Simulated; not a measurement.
# The cost of calculations on C2H8AlSi

C2H8AlSi (SMILES [CH3][Al+][SiH2]C) has 12 atoms, and is taken here with a charge of +1 and with spin multiplicity 1. A run at the CCSD(T)/def2-SVP level (104 basis functions) needed 4.8 s, on 2 threads of an Arm Neoverse V1. Every run below took under ten seconds.

Neighbour distances include: Al–Si 2.48 Å, Si–C 1.88 Å, Al–C 1.93 Å, Si–H 1.50 Å. Single points, run with an electronic-structure code. Each run used 2 threads of an Arm Neoverse V1.
- MP2 (def2-TZVPP, 258 functions; 12 frozen orbitals): 4.8 s; energy −611.59136 hartree, correlation energy −0.53300 hartree
- CCSD(T) (def2-SVP, 104 functions; 12 frozen orbitals): 4.8 s; energy −611.29315 hartree, correlation energy −0.50963 hartree

No ratio is drawn from the two times, since the runs differ in settings.

Another geometry was used too. Neighbour distances include: Al–Si 2.45 Å, Si–C 1.92 Å, Al–C 1.96 Å, Si–H 1.49 Å. Single point, run with an electronic-structure code. Settings: def2-SVP (104 functions); no search from other starts. r²SCAN-D4 took 1.9 s on 2 threads of an Arm Neoverse V1. Result: energy −612.35145 hartree.

The CCSD(T)/def2-SVP run was launched with `dft run input.yaml --threads 2 --pin off --max-ram 4350MiB --events-out events.jsonl --progress --plain --runs-dir runs`.

Times are wall-clock times, each measured once on a shared host, where other jobs can slow it. The program was a development build of December 2026, and later builds may differ in speed. Unless noted, its times include a search for a lower state from other starts. Results belong to these settings; their convergence is not shown here.
